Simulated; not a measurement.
# Sn15Se17 at 3 levels of theory: results, times and hardware

The system is a supercell of composition Sn15Se17 with a charge of +1 per cell. A run at the HSE06 level (32 atoms, 1×1×1 shifted k mesh) took 61 s, on one NVIDIA H100 GPU and 2 threads of an AMD EPYC 7R13 (Zen 3), building on an earlier run. Every run below took under five minutes.

Cell: 32 atoms, edges of 11.812, 8.416 and 9.117 Å, angles of 90°, 28.32 Å³ per atom. Single points with forces, run with an electronic-structure code. Settings: a 1×1×1 shifted k mesh; spin-polarised; total moment held. Each run used one NVIDIA H100 GPU and 2 threads of an AMD EPYC 7R13 (Zen 3).

| Method | Basis | Gap (eV) | Largest force (eV/Å) | Net moment (μB) | Wall time | Notes |
| --- | --- | --- | --- | --- | --- | --- |
| PBE | PAW (an earlier set), 550 eV | 0.19 | 0.021 | 1.00 | 3.8 s |  |
| r²SCAN | PAW (an earlier set), 500 eV | 0.33 | 0.346 | 1.00 | 6.5 s |  |
| HSE06 | PAW (an earlier set), 420 eV | – | 0.478 | – | 61 s | started from an earlier run; also populations, field gradients and analysis of states |

No ratio to PBE is drawn for r²SCAN or HSE06, since the runs differ in settings. At one k point in this cell, the results of HSE06 may be off.

Each time is the wall time of a single run on a shared host, where other jobs can slow it. Other jobs may have used the GPU too. The times of the program are those of a development build of December 2026. With spin, its times can include a search for a lower state. Gaps lie between the cell's highest filled and lowest empty level on the k mesh. The 1×1×1 mesh is coarse, and a denser one would cost more. Results belong to these settings; their convergence is not shown here.
